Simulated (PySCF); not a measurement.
The cost of calculations on CH7BF2GeSi

CH7BF2GeSi (SMILES FB(F)[SiH2][CH2][GeH3]) has 13 atoms, and is taken here as neutral and with spin multiplicity 1. An NMR calculation at the PBE0/pcSseg-1 level (168 basis functions) needed 21 s in PySCF, on 1 thread of an Arm Neoverse V2. Every run below took under five minutes.

Neighbour distances include: Ge–C 1.96 Å, Si–C 1.88 Å, B–Si 2.04 Å, B–F 1.32 Å. NMR calculations, computed with PySCF 2.14.0 (with in-house routines). Settings: density fitting. Each one ran with 1 thread of an Arm Neoverse V2.

Method  Basis                     Mean C shielding (ppm)  Mean H shielding (ppm)  HOMO–LUMO gap (eV)  Wall time  Notes
KT3     pcSseg-2 (348 functions)  196.2                   28.51                   5.55                76 s
PBE0    pcSseg-1 (168 functions)  203.3                   28.41                   7.73                21 s       continuum solvent, tetrahydrofuran

No ratio is drawn from the two times, since the runs differ in settings.

Times are wall-clock times, each measured once on a shared host, where other jobs can slow it. Results belong to these settings; their convergence is not shown here.
